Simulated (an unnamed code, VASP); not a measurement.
# Be5Zn3Te5Se3: results and run times by method

The system is an interface cell of composition Be5Zn3Te5Se3. A run at the HSE06 level (16 atoms, 4×4×1 k mesh) finished in 43 s in the unnamed code, on one NVIDIA H100 GPU and 4 threads of an AMD EPYC 7R13 (Zen 3).

Cell: 16 atoms, edges of 3.963, 3.963 and 22.509 Å, angles of 90°. Single points with forces, populations and analysis of states, computed with the unnamed code. Settings: a 4×4×1 k mesh; no spin polarisation. Hardware for each run: one NVIDIA H100 GPU and 4 threads of an AMD EPYC 7R13 (Zen 3).

| Method | Basis | Gap (eV) | Largest force (eV/Å) | Wall time |
| --- | --- | --- | --- | --- |
| r²SCAN | PAW, 500 eV | 2.19 | 0.034 | 6.7 s |
| HSE06 | PAW, 420 eV | 2.55 | 0.167 | 43 s |

No ratio is drawn from the two times, since the runs differ in settings.

The cell is the same as above. Single points with forces and stress, run with VASP 6.6.1. Settings: no spin polarisation. Each run used 1 MPI rank on an AMD EPYC (Zen 5).

| Method | Basis | k mesh | Gap (eV) | Largest force (eV/Å) |
| --- | --- | --- | --- | --- |
| PBEsol | PAW (Be, Se, Te, Zn), 520 eV | 6×6×1 | 1.66 | 0.011 |
| r²SCAN | PAW (Be, Se, Te, Zn), 580 eV | 4×4×1 | 2.18 | 0.034 |

The HSE06 run was launched with `dft run in.yaml --threads 4 --pin off --max-ram 42750MiB --runs-dir r --events-out ev --progress --plain --backend cuda --devices 0, --max-vram 37GiB`.

Each time is the wall time of a single run on a shared host, where other jobs can slow it. Other jobs may have used the GPU too. The times of the unnamed code are those of a development build of December 2026. Gaps lie between the cell's highest filled and lowest empty level on the k mesh. The results hold for the settings shown, and need not be converged.
